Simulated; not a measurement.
# Timings for C3H13BO4Si: PBE, CCSD(T) and more

C3H13BO4Si has 22 atoms, and is taken here as neutral and with spin multiplicity 1. A run at the CCSD(T)/def2-TZVPP level needed 30 s, on one NVIDIA H100 GPU and 4 threads of an AMD EPYC 7R13 (Zen 3). Every run below took under a minute.

Neighbour distances include: Si–O 1.66 Å, C–O 1.40 to 1.41 Å, B–O 1.35 to 1.39 Å, Si–H 1.49 to 1.50 Å. No bond of normal length joins C3H9BO3 and SiH4O, which come within 1.83 Å. Single points, run with an electronic-structure code. Settings: def2-TZVPP. Each run used one NVIDIA H100 GPU and 4 threads of an AMD EPYC 7R13 (Zen 3).

| Method | Energy (hartree) | Dipole (D) | Wall time | Notes |
| --- | --- | --- | --- | --- |
| PBE-D4 | −737.05279 | 2.38 | 5.7 s | also forces |
| r²SCAN-D4 | −737.46538 | 2.43 | 4.8 s | also forces |
| B3LYP-D4 | −737.79704 | 2.43 | 3.7 s | also forces |
| PBE0-D4 | −737.10962 | 2.42 | 7.9 s | also forces |
| ωB97M-V | −737.53179 | 2.46 | 8.0 s | also forces |
| B2PLYP | −737.27489 | – | 8.2 s |  |
| MP2 | −736.31031 | – | 4.8 s |  |
| CCSD(T) | −736.44470 | – | 30 s |  |

No ratio to PBE-D4 is drawn for the higher levels, because of different settings or a GPU on a shared host.

Each time is the wall time of a single run on a host shared with other jobs, which makes it rough. Other jobs may have used the GPU too. The program was a development build of December 2026, and later builds may differ in speed. Unless noted, its times include a search for a lower state from other starts. Results belong to these settings; their convergence is not shown here.
